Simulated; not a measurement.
What PBE and CCSD(T) cost for C2H3OS

C2H3OS has 7 atoms, and is taken here with a charge of −1 and with spin multiplicity 1. A run at the CCSD(T)/def2-TZVPPD level (216 basis functions) finished in 82 s, on 2 threads of an Arm Neoverse V2. Every run below took under five minutes.

Neighbour distances: C–S 1.75 Å, C–O 1.41 to 1.47 Å, C–C 1.47 Å, C–H 1.09 to 1.10 Å. Single points, computed with an electronic-structure code. Settings: def2-TZVPPD (216 functions). Hardware for each run: 2 threads of an Arm Neoverse V2.

Method     Energy (hartree)  Correlation energy (hartree)  HOMO–LUMO gap (eV)  Wall time  Notes
PBE-D4     −551.16158        –                             –                   2.3 s
r²SCAN-D4  −551.39207        –                             –                   4.7 s
B3LYP-D4   −551.53015        –                             –                   3.5 s
PBE0-D4    −551.19343        –                             4.27                2.8 s
ωB97M-V    −551.42487        –                             –                   10 s
CCSD(T)    −550.72991        −0.81865                      –                   82 s       8 frozen orbitals

With matching settings and hardware, r²SCAN-D4 took about 2.1 times as long as PBE-D4, ωB97M-V about 4.4 times and CCSD(T) about 36 times.

The CCSD(T) run was launched with:
    dft run in.yaml --threads 2 --pin off --events-out ev --progress --plain --max-ram 4352MiB

Times are wall-clock times, each measured once on a shared host, where other jobs can slow it. The program was a development build of December 2026, and later builds may differ in speed. Unless noted, its times include a search for a lower state from other starts. Results belong to these settings; their convergence is not shown here.
